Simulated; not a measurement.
# Timings for OsF6: PBE, CCSD(T) and more

OsF6 has 7 atoms, and is taken here with a charge of +1 and with spin multiplicity 2. A run at the CCSD(T)/def2-TZVPP level (242 basis functions) finished in 1.9 min, on one NVIDIA H100 GPU and 2 threads of an AMD EPYC 7R13 (Zen 3). Every run below took under five minutes.

Neighbour distances: Os–F 1.83 Å. Single points, run with an electronic-structure code. Settings: unrestricted; core potential.

| Method | Basis | Energy (hartree) | Correlation energy (hartree) | Wall time | Hardware | Notes |
| --- | --- | --- | --- | --- | --- | --- |
| PBE-D4 | def2-TZVPP (242 functions) | −689.20171 | – | 28 s | 2 threads, AMD EPYC 7R13 (Zen 3) |  |
| r²SCAN-D4 | def2-TZVPP (242 functions) | −689.48798 | – | 44 s | 2 threads, AMD EPYC 7R13 (Zen 3) |  |
| B3LYP-D4 | def2-TZVPP (242 functions) | −689.65713 | – | 45 s | 2 threads, AMD EPYC 7R13 (Zen 3) |  |
| PBE0-D4 | def2-TZVPP (242 functions) | −689.03793 | – | 47 s | 2 threads, AMD EPYC 7R13 (Zen 3) |  |
| ωB97M-V | def2-TZVPP (242 functions) | −689.35197 | – | 2.0 min | 2 threads, AMD EPYC 7R13 (Zen 3) |  |
| B2PLYP | def2-TZVPP (242 functions) | −689.19859 | – | 77 s | 2 threads, AMD EPYC 7R13 (Zen 3) | 6 frozen orbitals |
| MP2 | def2-QZVPP (430 functions) | −688.53134 | −2.30566 | 57 s | 1 × NVIDIA H100 + 2 threads, AMD EPYC 7R13 (Zen 3) | 6 frozen orbitals |
| CCSD(T) | def2-TZVPP (242 functions) | −688.40772 | −2.21413 | 1.9 min | 1 × NVIDIA H100 + 2 threads, AMD EPYC 7R13 (Zen 3) | 6 frozen orbitals |

No ratio to PBE-D4/def2-TZVPP is drawn for the higher levels, because of different hardware or settings or searches for a lower state. ⟨S²⟩ of the unrestricted determinant reaches 1.67, against 0.75 for a pure spin state. The T1 diagnostic reaches 0.091, so coupled cluster is less dependable here than usual.

The CCSD(T)/def2-TZVPP run was launched with `dft run in.yaml --threads 2 --pin off --events-out ev --progress --plain --max-ram 32768MiB --backend cuda --devices 0, --max-vram 18GiB`.

Times are wall-clock times, each measured once on a host shared with other jobs, which makes it rough. Other jobs may have used the GPU too. The times of the program are those of a development build of December 2026. Unless noted, its times include a search for a lower state from other starts. The results hold for the settings shown, and need not be converged.
